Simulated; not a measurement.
# Timings for CH3BZn: PBE, CCSD(T) and more

CH3BZn (SMILES C=[B][ZnH]) has 6 atoms, and is taken here as neutral and with spin multiplicity 1. A run at the CCSD(T)/def2-TZVPP level (168 basis functions) needed 28 s, on 2 threads of an Arm Neoverse V1. Every run below took under a minute.

Neighbour distances: Zn–B 2.03 Å, B–C 1.39 Å, Zn–H 1.54 Å, C–H 1.09 Å. The geometry need not be a minimum. Single points, run with an electronic-structure code. Settings: def2-TZVPP (168 functions). Each run used 2 threads of an Arm Neoverse V1.

| Method | Energy (hartree) | Correlation energy (hartree) | HOMO–LUMO gap (eV) | Wall time | Notes |
| --- | --- | --- | --- | --- | --- |
| PBE-D4 | −1843.72995 | – | – | 1.6 s |  |
| r²SCAN-D4 | −1844.03559 | – | – | 3.4 s |  |
| B3LYP-D4 | −1844.16135 | – | – | 1.9 s |  |
| PBE0-D4 | −1843.75681 | – | 4.36 | 2.0 s |  |
| ωB97M-V | −1843.96045 | – | – | 7.5 s |  |
| CCSD(T) | −1842.80830 | −0.76992 | – | 28 s | 11 frozen orbitals |

On like hardware and at like settings, r²SCAN-D4 took about 2.1 times as long as PBE-D4, ωB97M-V about 4.7 times and CCSD(T) about 18 times.

The CCSD(T) run was launched with `dft run in.yaml --threads 2 --pin off --events-out ev --progress --plain --max-ram 4352MiB`.

Times are wall-clock times, each measured once on a shared host, where other jobs can slow it. The program was a development build of December 2026, and later builds may differ in speed. Unless noted, its times include a search for a lower state from other starts. Results belong to these settings; their convergence is not shown here.
